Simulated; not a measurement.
# The cost of calculations on BaTlN

The system is a crystal of composition BaTlN. A run at the r²SCAN level (6 atoms, 6×8×6 k mesh) finished in 28 s, on 1 thread of an Intel Xeon 6975P-C (Granite Rapids). Every run below took under five minutes.

Cell: 6 atoms, space group Pmma, edges of 6.528, 3.809 and 6.419 Å, angles of 90°, 26.61 Å³ per atom. Single points with forces and stress, run with an electronic-structure code. Settings: a 6×8×6 k mesh; no spin polarisation. Hardware for each run: 1 thread of an Intel Xeon 6975P-C (Granite Rapids).

| Method | Basis | Gap (eV) | Pressure (GPa) | Largest force (eV/Å) | Wall time | Notes |
| --- | --- | --- | --- | --- | --- | --- |
| PBE | PAW, 420 eV | none | 0.0 | 0.008 | 84 s | also bands on a path, DOS, Bader charges, populations and fields on a grid |
| r²SCAN | PAW, 500 eV | none | −1.2 | 0.296 | 28 s |  |

No ratio is drawn from the two times, since the runs differ in settings.

The r²SCAN run was launched with `dft run input.yaml --threads 1 --pin off --max-ram 2560MiB --backend cpu --events-out ev --progress --plain --runs-dir out`.

Times are wall-clock times, each measured once on a shared host, where other jobs can slow it. The program was a development build of December 2026, and later builds may differ in speed. The results hold for the settings shown, and need not be converged.
